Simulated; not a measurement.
The cost of calculations on C3H6ClF

C3H6ClF (SMILES CC(C)(F)Cl) has 11 atoms, and is taken here as neutral and with spin multiplicity 3, which need not be its ground state. A run at the PBE0/def2-TZVPD level (251 basis functions) needed 41 s, on 2 threads of an Arm Neoverse V1. Every run below took under a minute.

Neighbour distances: C–Cl 1.81 Å, C–F 1.36 Å, C–C 1.51 Å, C–H 1.10 Å. Single point, computed with an electronic-structure code. Settings: def2-TZVPD (251 functions); unrestricted. PBE0 took 41 s on 2 threads of an Arm Neoverse V1. Result: energy −677.45742 hartree.

Another geometry was used too. Neighbour distances: C–Cl 1.80 Å, C–F 1.37 Å, C–C 1.52 Å, C–H 1.09 Å. Single point, computed with an electronic-structure code. Settings: def2-SVP (104 functions); unrestricted; no search from other starts. r²SCAN-D4 took 4.5 s on 2 threads of an Arm Neoverse V1. Result: energy −677.27081 hartree.

The PBE0/def2-TZVPD run was launched with:
    dft run input.yaml --threads 2 --pin off --max-ram 4350MiB --events-out events.jsonl --progress --plain --runs-dir runs

Times are wall-clock times, each measured once on a host shared with other jobs, which makes it rough. The program was a development build of December 2026, and later builds may differ in speed. Unless noted, its times include a search for a lower state from other starts. The results hold for the settings shown, and need not be converged.
